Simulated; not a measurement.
# What r²SCAN and CCSD(T) cost for C4H10GeS

C4H10GeS (SMILES SC1CC[CH]1[GeH3]) has 16 atoms, and is taken here as neutral and with spin multiplicity 1. A run at the CCSD(T)/def2-SVP level (156 basis functions) needed 1.8 min, on 2 threads of an Intel Xeon at 2.5 GHz (Skylake/Cascade Lake). Every run below took under five minutes.

Neighbour distances include: Ge–C 1.97 Å, C–S 1.82 Å, C–C 1.55 to 1.56 Å, Ge–H 1.55 Å. Single points, run with an electronic-structure code. Hardware for each run: 2 threads of an Intel Xeon at 2.5 GHz (Skylake/Cascade Lake).

| Method | Basis | Energy (hartree) | Correlation energy (hartree) | HOMO–LUMO gap (eV) | Dipole (D) | Wall time | Notes |
| --- | --- | --- | --- | --- | --- | --- | --- |
| PBE0 | def2-SVPD (225 functions) | −2632.52491 | – | 6.93 | 1.86 | 29 s | also forces |
| MP2 | def2-TZVPP (354 functions) | −2631.34146 | −1.12727 | – | – | 43 s | 18 frozen orbitals |
| CCSD(T) | def2-SVP (156 functions) | −2630.67657 | −1.03248 | – | – | 1.8 min | 18 frozen orbitals |

No ratio to PBE0/def2-SVPD is drawn for MP2/def2-TZVPP or CCSD(T)/def2-SVP, since the runs differ in settings.

Another geometry was used too. Neighbour distances include: Ge–C 1.98 Å, C–S 1.82 Å, C–C 1.53 to 1.54 Å, Ge–H 1.49 to 1.50 Å. Single point, computed with an electronic-structure code. Settings: def2-SVP (156 functions); no search from other starts. r²SCAN-D4 took 7.8 s on 2 threads of an Intel Xeon at 2.5 GHz (Skylake/Cascade Lake). Result: energy −2632.96415 hartree, HOMO–LUMO gap 5.78 eV.

The CCSD(T)/def2-SVP run was launched with `dft run input.yaml --threads 2 --pin off --max-ram 5220MiB --events-out events.jsonl --progress --plain --runs-dir runs`.

Times are wall-clock times, each measured once on a shared host, where other jobs can slow it. The times of the program are those of a development build of December 2026. Unless noted, its times include a search for a lower state from other starts. Results belong to these settings; their convergence is not shown here.
